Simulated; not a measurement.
Timings for SiN2H2IF: HF and r²SCAN

SiN2H2IF (SMILES F[Si]1(I)[N-][NH2+]1) has 7 atoms, and is taken here as neutral and with spin multiplicity 1. A run at the r²SCAN-D4/def2-SVP level (96 basis functions) took 5.1 s, on 1 thread of an Intel Xeon at 2.5 GHz (Skylake/Cascade Lake). Every run below took under ten seconds.

Neighbour distances include: Si–I 2.44 Å, Si–F 1.60 Å, Si–N 1.64 to 1.91 Å, N–N 1.50 Å. Single points, computed with an electronic-structure code. Each one ran with 1 thread of an Intel Xeon at 2.5 GHz (Skylake/Cascade Lake).

Method     Basis                    Energy (hartree)  Wall time  Notes
r²SCAN-D4  def2-SVP (96 functions)  −797.48631        5.1 s      no search from other starts; core potential
HF         STO-3G (53 functions)    −7342.92373       2.2 s

No cost ratio is given, since the runs differ in settings.

The r²SCAN-D4/def2-SVP run was launched with:
    dft run input.yaml --threads 1 --pin off --max-ram 2610MiB --events-out events.jsonl --progress --plain --runs-dir runs

Times are wall-clock times, each measured once on a host shared with other jobs, which makes it rough. The times of the program are those of a development build of December 2026. Unless noted, its times include a search for a lower state from other starts. Results belong to these settings; their convergence is not shown here.
